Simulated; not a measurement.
# Timings for TiHO2Cl3: PBE, CCSD(T) and more

TiHO2Cl3 has 7 atoms, and is taken here as neutral and with spin multiplicity 1. A run at the CCSD(T)/def2-TZVPP level (266 basis functions) finished in 4.1 s, on one NVIDIA H100 GPU and 4 threads of an AMD EPYC 7R13 (Zen 3). Every run below took under a minute.

Neighbour distances: Ti–Cl 2.18 to 2.20 Å, Ti–O 1.83 to 2.12 Å, O–O 1.43 Å, O–H 0.97 Å. The geometry need not be a minimum. Single points, run with an electronic-structure code.

| Method | Basis | Energy (hartree) | Correlation energy (hartree) | HOMO–LUMO gap (eV) | Wall time | Hardware | Notes |
| --- | --- | --- | --- | --- | --- | --- | --- |
| LDA | def2-TZVPP (266 functions) | −2373.88438 | – | – | 1.9 s | 4 threads, AMD EPYC 7R13 (Zen 3) |  |
| PBE-D4 | def2-TZVPP (266 functions) | −2380.50139 | – | – | 2.7 s | 4 threads, AMD EPYC 7R13 (Zen 3) |  |
| B97M-V | def2-TZVPP (266 functions) | −2380.79982 | – | – | 10 s | 4 threads, AMD EPYC 7R13 (Zen 3) |  |
| r²SCAN-D4 | def2-TZVPP (266 functions) | −2381.23569 | – | – | 5.5 s | 4 threads, AMD EPYC 7R13 (Zen 3) |  |
| B3LYP-D4 | def2-TZVPP (266 functions) | −2381.47581 | – | – | 4.7 s | 4 threads, AMD EPYC 7R13 (Zen 3) |  |
| PBE0-D4 | def2-TZVPP (266 functions) | −2380.59329 | – | 5.81 | 5.5 s | 4 threads, AMD EPYC 7R13 (Zen 3) |  |
| ωB97M-V | def2-TZVPP (266 functions) | −2381.22893 | – | – | 11 s | 4 threads, AMD EPYC 7R13 (Zen 3) |  |
| B2PLYP | def2-TZVPP (266 functions) | −2380.76246 | – | – | 9.1 s | 4 threads, AMD EPYC 7R13 (Zen 3) | 22 frozen orbitals |
| MP2 | def2-QZVPP (447 functions) | −2379.13881 | −1.62417 | – | 2.9 s | 1 × NVIDIA H100 + 4 threads, AMD EPYC 7R13 (Zen 3) | 22 frozen orbitals |
| RPA@PBE | def2-TZVPP (266 functions) | −2379.64598 | −2.32941 | – | 7.5 s | 4 threads, AMD EPYC 7R13 (Zen 3) | 22 frozen orbitals |
| CCSD(T) | def2-TZVPP (266 functions) | −2379.05835 | −1.60401 | – | 4.1 s | 1 × NVIDIA H100 + 4 threads, AMD EPYC 7R13 (Zen 3) | 22 frozen orbitals |

No ratio to PBE-D4/def2-TZVPP is drawn for the higher levels, because of different hardware or settings or possibly different loads on the hosts.

Neighbour distances at the start: Ti–Cl 2.17 to 2.19 Å, Ti–O 1.85 to 2.13 Å, O–O 1.43 Å, O–H 0.97 Å. Geometry optimisation, run with an electronic-structure code. Settings: def2-TZVP (224 functions). PBE0-D4 took 9.0 s on one NVIDIA H100 GPU and 4 threads of an AMD EPYC 7R13 (Zen 3). Result: energy −2380.58799 hartree, dipole 2.44 D.

The CCSD(T)/def2-TZVPP run was launched with `dft run in.yaml --threads 4 --pin off --events-out ev --progress --plain --max-ram 46080MiB --backend cuda --devices 0, --max-vram 37GiB`.

Times are wall-clock times, each measured once on a shared host, where other jobs can slow it. Other jobs may have used the GPU too. The program was a development build of December 2026, and later builds may differ in speed. Unless noted, its times include a search for a lower state from other starts. The results hold for the settings shown, and need not be converged.
